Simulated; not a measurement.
# Timings for CH2AlBSb: HF and r²SCAN

CH2AlBSb (SMILES [AlH2][C][B][Sb]) has 6 atoms, and is taken here as neutral and with spin multiplicity 2. A run at the r²SCAN-D4/def2-SVP level (82 basis functions) finished in 14 s, on 1 thread of an AMD EPYC (Zen 3). Every run below took under a minute.

Neighbour distances: B–Sb 2.07 Å, Al–C 1.91 Å, B–C 1.37 Å, Al–H 1.56 Å. Single points, computed with an electronic-structure code. Settings: unrestricted. Each one ran with 1 thread of an AMD EPYC (Zen 3).

| Method | Basis | Energy (hartree) | Wall time | Notes |
| --- | --- | --- | --- | --- |
| r²SCAN-D4 | def2-SVP (82 functions) | −546.61175 | 14 s | no search from other starts; core potential |
| HF | STO-3G (48 functions) | −6553.21154 | 25 s |  |

No ratio is drawn from the two times, since the runs differ in settings. ⟨S²⟩ of the unrestricted determinant reaches 1.77, against 0.75 for a pure spin state.

The r²SCAN-D4/def2-SVP run was launched with `dft run input.yaml --threads 1 --pin off --max-ram 2610MiB --events-out events.jsonl --progress --plain --runs-dir runs`.

Each time is the wall time of a single run on a shared host, where other jobs can slow it. The times of the program are those of a development build of December 2026. Unless noted, its times include a search for a lower state from other starts. The results hold for the settings shown, and need not be converged.
